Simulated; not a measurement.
# The cost of calculations on YbOs2Si2

The system is a crystal of composition YbOs2Si2. A run at the r²SCAN level (5 atoms, 12×12×6 k mesh) took 32 s, on 1 thread of an Intel Xeon 6975P-C (Granite Rapids).

Starting cell: 5 atoms, space group P-3m1, edges of 3.567, 3.567 and 6.145 Å, angles of 90°, 90° and 120°, 13.54 Å³ per atom. Relaxation of cell and atoms, computed with an electronic-structure code. Settings: plane waves to 420 eV with PAW; a 5×5×3 k mesh; no spin polarisation. PBE took 23 s on 1 thread of an Intel Xeon 6975P-C (Granite Rapids). Result: relaxed volume 18.49 Å³/atom, no gap.

Another cell: 5 atoms, space group P-3m1, edges of 3.993, 3.993 and 6.684 Å, angles of 90°, 90° and 120°, 18.46 Å³ per atom. Single point with forces and stress, run with an electronic-structure code. Settings: plane waves to 500 eV with PAW; a 12×12×6 k mesh; no spin polarisation. r²SCAN took 32 s on 1 thread of an Intel Xeon 6975P-C (Granite Rapids). Result: no gap, pressure −2.7 GPa, largest force 0.275 eV/Å.

The r²SCAN run was launched with `dft run input.yaml --threads 1 --pin off --max-ram 2560MiB --backend cpu --events-out ev --progress --plain --runs-dir out`.

Each time is the wall time of a single run on a host shared with other jobs, which makes it rough. The times of the program are those of a development build of December 2026. The results hold for the settings shown, and need not be converged.
